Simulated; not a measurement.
# SiH2OIF at 11 levels of theory: results, times and hardware

SiH2OIF (SMILES O[SiH](F)I) has 6 atoms, and is taken here as neutral and with spin multiplicity 3, which need not be its ground state. A run at the CCSD(T)/def2-SVP level (82 basis functions) finished in 2.9 min, on 1 thread of an Arm Neoverse V2. Every run below took under five minutes.

Neighbour distances include: Si–I 2.43 Å, Si–F 1.59 Å, Si–O 1.62 Å, Si–H 1.47 Å. Single points, computed with an electronic-structure code. Settings: def2-SVP (82 functions); unrestricted; core potential. Each run used 1 thread of an Arm Neoverse V2.

| Method | Energy (hartree) | Correlation energy (hartree) | Wall time | Notes |
| --- | --- | --- | --- | --- |
| PBE | −762.81320 | – | 29 s |  |
| SVWN5 | −760.41207 | – | 20 s |  |
| r²SCAN | −763.15947 | – | 2.1 min |  |
| HF | −760.73997 | – | 14 s |  |
| B3LYP | −763.25782 | – | 44 s |  |
| HSE06 | −762.84938 | – | 48 s |  |
| ωB97M-V | −763.05769 | – | 4.4 min |  |
| B2PLYP | −762.59492 | – | 42 s | 11 frozen orbitals |
| MP2 | −761.30552 | −0.56555 | 21 s | 11 frozen orbitals |
| RPA@PBE | −761.58187 | −0.90404 | 48 s | 11 frozen orbitals |
| CCSD(T) | −761.34484 | −0.60487 | 2.9 min | 11 frozen orbitals |

No ratio to PBE is drawn for the higher levels, because of different settings or searches for a lower state. MP2 gives 93 % of the correlation energy of CCSD(T).

The CCSD(T) run was launched with `dft run in.yaml --threads 1 --pin off --max-ram 2610MiB --events-out events.jsonl --progress --plain --runs-dir runs`.

Times are wall-clock times, each measured once on a host shared with other jobs, which makes it rough. The times of the program are those of a development build of December 2026. Unless noted, its times include a search for a lower state from other starts. Results belong to these settings; their convergence is not shown here.
